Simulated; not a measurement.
AlBH3Br at 6 levels of theory: results, times and hardware

AlBH3Br has 6 atoms, and is taken here as neutral and with spin multiplicity 1. A run at the CCSD(T)/def2-TZVPP level (163 basis functions) finished in 58 s, on 2 threads of an Arm Neoverse V1.

Neighbour distances: B–Br 1.83 Å, Al–B 2.05 Å, Br–H 1.65 Å, Al–H 1.59 Å. Single points, run with an electronic-structure code. Settings: def2-TZVPP (163 functions). Each one ran with 2 threads of an Arm Neoverse V1.

Method     Energy (hartree)  Correlation energy (hartree)  HOMO–LUMO gap (eV)  Wall time  Notes
PBE-D4     −2842.52550       –                             –                   3.3 s
r²SCAN-D4  −2843.02536       –                             –                   6.6 s
B3LYP-D4   −2843.15177       –                             –                   6.0 s
PBE0-D4    −2842.63416       –                             3.19                5.0 s
ωB97M-V    −2842.89035       –                             –                   16 s
CCSD(T)    −2841.12298       −0.53600                      –                   58 s       15 frozen orbitals

At the same numerical settings on the same kind of machine, r²SCAN-D4 took about 2.0 times as long as PBE-D4, ωB97M-V about 4.9 times and CCSD(T) about 18 times.

The CCSD(T) run was launched with:
    dft run in.yaml --threads 2 --pin off --events-out ev --progress --plain --max-ram 4352MiB

Times are wall-clock times, each measured once on a host shared with other jobs, which makes it rough. The program was a development build of December 2026, and later builds may differ in speed. Unless noted, its times include a search for a lower state from other starts. Results belong to these settings; their convergence is not shown here.
